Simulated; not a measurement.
# What PBE and CCSD(T) cost for CH3BSSi

CH3BSSi has 7 atoms, and is taken here as neutral and with spin multiplicity 1. A run at the CCSD(T)/def2-TZVPP level (188 basis functions) finished in 42 s, on 2 threads of an Arm Neoverse V2. Every run below took under a minute.

Neighbour distances include: B–S 1.76 Å, Si–C 1.62 Å, B–Si 1.98 Å, S–H 1.35 Å. Single points, run with an electronic-structure code. Settings: def2-TZVPP (188 functions). Hardware for each run: 2 threads of an Arm Neoverse V2.

| Method | Energy (hartree) | Correlation energy (hartree) | HOMO–LUMO gap (eV) | Wall time | Notes |
| --- | --- | --- | --- | --- | --- |
| PBE-D4 | −751.96960 | – | – | 1.9 s |  |
| r²SCAN-D4 | −752.27769 | – | – | 4.1 s |  |
| B3LYP-D4 | −752.42450 | – | – | 2.3 s |  |
| PBE0-D4 | −752.02499 | – | 3.83 | 2.5 s |  |
| ωB97M-V | −752.29061 | – | – | 9.0 s |  |
| CCSD(T) | −751.29927 | −0.63405 | – | 42 s | 12 frozen orbitals |

At the same numerical settings on the same kind of machine, r²SCAN-D4 took about 2.1 times as long as PBE-D4, ωB97M-V about 4.6 times and CCSD(T) about 22 times.

The CCSD(T) run was launched with `dft run in.yaml --threads 2 --pin off --events-out ev --progress --plain --max-ram 4352MiB`.

Times are wall-clock times, each measured once on a shared host, where other jobs can slow it. The program was a development build of December 2026, and later builds may differ in speed. Unless noted, its times include a search for a lower state from other starts. Results belong to these settings; their convergence is not shown here.
